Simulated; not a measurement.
# What PBE and RPA@PBE cost for FeN3H9F3

FeN3H9F3 has 16 atoms, and is taken here with a charge of −1 and with spin multiplicity 1. A run at the RPA@PBE/def2-SVPD level (235 basis functions) needed 59 s, on 4 threads of an Arm Neoverse N1, building on an earlier run.

Neighbour distances: Fe–F 1.98 to 2.03 Å, Fe–N 2.03 to 2.05 Å, N–H 1.02 to 1.03 Å. Single points, run with an electronic-structure code. Settings: no search from other starts; started from an earlier run. Each one ran with 4 threads of an Arm Neoverse N1.

| Method | Basis | Energy (hartree) | Correlation energy (hartree) | HOMO–LUMO gap (eV) | Wall time | Notes |
| --- | --- | --- | --- | --- | --- | --- |
| PBE-D4 | def2-SVPD (235 functions) | −1731.92876 | – | 0.13 | 9.5 s |  |
| r²SCAN-D4 | def2-TZVPD (360 functions) | −1733.09015 | – | 0.84 | 24 s |  |
| HF | def2-TZVPD (360 functions) | −1729.62237 | – | 10.94 | 50 s |  |
| B3LYP-D4 | 6-31G (99 functions) | −1732.87384 | – | 2.25 | 4.3 s |  |
| HSE06-D4 | def2-TZVPD (360 functions) | −1732.57528 | – | 2.19 | 25 s |  |
| PBE0-D4 | def2-SVPD (235 functions) | −1731.92687 | – | 3.20 | 13 s |  |
| MP2 | def2-SVPD (235 functions) | −1730.52576 | −1.58903 | – | 19 s | 11 frozen orbitals |
| RPA@PBE | def2-SVPD (235 functions) | −1731.26764 | −2.54168 | – | 59 s | 11 frozen orbitals |

No ratio to PBE-D4/def2-SVPD is drawn for the higher levels, because of different settings or a start from an earlier run. The highest filled level lies above zero in at least one run, where the extra charge is then held only by the finite basis.

The RPA@PBE/def2-SVPD run was launched with `dft run in.yaml --threads 4 --pin off --events-out ev --progress --plain --max-ram 8704MiB`.

Times are wall-clock times, each measured once on a shared host, where other jobs can slow it. The program was a development build of December 2026, and later builds may differ in speed. The results hold for the settings shown, and need not be converged.
